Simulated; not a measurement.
# LiBH2SeO2: results and run times by method

LiBH2SeO2 has 7 atoms, and is taken here as neutral and with spin multiplicity 1. A run at the r²SCAN-D4/def2-SVP level (93 basis functions) finished in 2.1 s, on 1 thread of an Intel Xeon Platinum 8488C (Sapphire Rapids). Every run below took under ten seconds.

Neighbour distances include: B–Se 1.81 Å, Li–Se 2.40 Å, B–O 1.21 Å, Li–O 1.79 Å. Single points, run with an electronic-structure code. Hardware for each run: 1 thread of an Intel Xeon Platinum 8488C (Sapphire Rapids).
- r²SCAN-D4 (def2-SVP, 93 functions; no search from other starts): 2.1 s; energy −2585.21724 hartree
- HF (STO-3G, 40 functions): 0.28 s; energy −2554.29369 hartree

No cost ratio is given, since the runs differ in settings.

The r²SCAN-D4/def2-SVP run was launched with `dft run input.yaml --threads 1 --pin off --max-ram 2610MiB --events-out events.jsonl --progress --plain --runs-dir runs`.

Times are wall-clock times, each measured once on a host shared with other jobs, which makes it rough. The times of the program are those of a development build of December 2026. Unless noted, its times include a search for a lower state from other starts. The results hold for the settings shown, and need not be converged.
